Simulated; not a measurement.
# How long does MP2 take for InSiNH6?

InSiNH6 has 9 atoms, and is taken here with a charge of +1 and with spin multiplicity 2. A run at the MP2/def2-SVP level (88 basis functions) took 2.4 s, on 1 thread of an Intel Xeon Platinum 8488C (Sapphire Rapids). Every run below took under a minute.

Neighbour distances include: In–Si 2.90 Å, Si–N 1.70 Å, In–H 1.70 Å, Si–H 1.48 to 1.49 Å. Single points, computed with an electronic-structure code. Settings: def2-SVP (88 functions); unrestricted; core potential. Each one ran with 1 thread of an Intel Xeon Platinum 8488C (Sapphire Rapids).
- PBE: 2.6 s; energy −537.33118 hartree
- r²SCAN: 5.1 s; energy −537.56744 hartree
- HF: 2.6 s; energy −535.68181 hartree
- B3LYP: 3.9 s; energy −537.64808 hartree
- ωB97M-V: 14 s; energy −537.43512 hartree
- MP2 (10 frozen orbitals): 2.4 s; energy −536.02685 hartree, correlation energy −0.34504 hartree

No ratio to PBE is drawn for the higher levels, because of searches for a lower state.

The MP2 run was launched with `dft run run.yaml --threads 1 --pin off --max-ram 3480MiB --events-out events.jsonl --progress --plain --runs-dir runs`.

Each time is the wall time of a single run on a shared host, where other jobs can slow it. The program was a development build of December 2026, and later builds may differ in speed. Unless noted, its times include a search for a lower state from other starts. Results belong to these settings; their convergence is not shown here.
